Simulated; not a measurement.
CH8OSi at 12 levels of theory: results, times and hardware

CH8OSi has 11 atoms, and is taken here as neutral and with spin multiplicity 1. A run at the CCSD(T)/def2-TZVPP level (216 basis functions) needed 14 s, on 4 threads of an AMD EPYC 9R45 (Zen 5). Every run below took under a minute.

Neighbour distances: Si–C 1.87 Å, Si–H 1.49 Å, O–H 0.96 Å, C–H 1.09 Å. No bond of normal length joins CH6Si and H2O, which come within 2.60 Å. The geometry need not be a minimum. Single points, run with an electronic-structure code. Hardware for each run: 4 threads of an AMD EPYC 9R45 (Zen 5).

Method     Basis                       Energy (hartree)  Correlation energy (hartree)  HOMO–LUMO gap (eV)  Wall time  Notes
BLYP-D4    def2-TZVPP (216 functions)  −407.65508        –                             –                   0.65 s
PBE-D4     def2-TZVPP (216 functions)  −407.39791        –                             –                   0.60 s
B97M-V     def2-TZVPP (216 functions)  −407.59860        –                             –                   2.0 s
r²SCAN-D4  def2-TZVPP (216 functions)  −407.60233        –                             –                   1.1 s
HF         STO-3G (27 functions)       −401.46767        –                             –                   0.05 s
B3LYP-D4   def2-TZVPP (216 functions)  −407.73938        –                             –                   0.70 s
PBE0-D4    def2-TZVPP (216 functions)  −407.44027        –                             9.48                0.75 s
ωB97M-V    def2-TZVPP (216 functions)  −407.60551        –                             –                   2.2 s
PBE-QIDH   def2-TZVPP (216 functions)  −407.33908        –                             –                   1.4 s      7 frozen orbitals
MP2        def2-QZVPP (424 functions)  −407.02434        −0.62492                      –                   5.0 s      7 frozen orbitals
RPA@PBE    def2-TZVPP (216 functions)  −407.35661        −1.00858                      –                   1.5 s      7 frozen orbitals
CCSD(T)    def2-TZVPP (216 functions)  −407.03118        −0.64685                      –                   14 s       7 frozen orbitals

At the same numerical settings on the same kind of machine, PBE-QIDH/def2-TZVPP took about 0.67 times as long as B97M-V/def2-TZVPP, RPA@PBE/def2-TZVPP about 0.75 times and CCSD(T)/def2-TZVPP about 7.0 times. A ratio under one can come from fewer iterations or a quieter host. No ratio to B97M-V/def2-TZVPP is drawn for B3LYP-D4/def2-TZVPP, PBE0-D4/def2-TZVPP or MP2/def2-QZVPP, because of different settings or a very short run.

The CCSD(T)/def2-TZVPP run was launched with:
    dft run in.yaml --threads 4 --pin off --events-out ev --progress --plain --max-ram 9574MiB

Each time is the wall time of a single run on a host shared with other jobs, which makes it rough. The program was a development build of December 2026, and later builds may differ in speed. Unless noted, its times include a search for a lower state from other starts. Results belong to these settings; their convergence is not shown here.
